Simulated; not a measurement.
# Timings for HfGe2Br3: PBE and r²SCAN

The system is a crystal of composition HfGe2Br3. A run at the r²SCAN level (6 atoms, 8×6×6 k mesh) took 2.0 min, on 1 thread of an Arm Neoverse V2. Every run below took under five minutes.

Cell: 6 atoms, space group Amm2, edges of 3.731, 6.996 and 6.996 Å, angles of 102.4°, 90° and 90°, 29.72 Å³ per atom. Single points with forces and stress, run with an electronic-structure code. Settings: no spin polarisation.
- PBE (plane waves to 420 eV with PAW; 6×4×4 mesh): 6.5 s on 4 threads of an Arm Neoverse V2; no gap, pressure 0.0 GPa, largest force 0.059 eV/Å
- r²SCAN (plane waves to 500 eV with PAW; 8×6×6 mesh): 2.0 min on 1 thread of an Arm Neoverse V2; no gap, pressure −0.9 GPa, largest force 0.470 eV/Å

No cost ratio is given, since the runs differ in hardware and settings.

The r²SCAN run was launched with `dft run input.yaml --threads 1 --pin off --max-ram 2560MiB --backend cpu --events-out ev --progress --plain --runs-dir out`.

Times are wall-clock times, each measured once on a host shared with other jobs, which makes it rough. The times of the program are those of a development build of December 2026. Results belong to these settings; their convergence is not shown here.
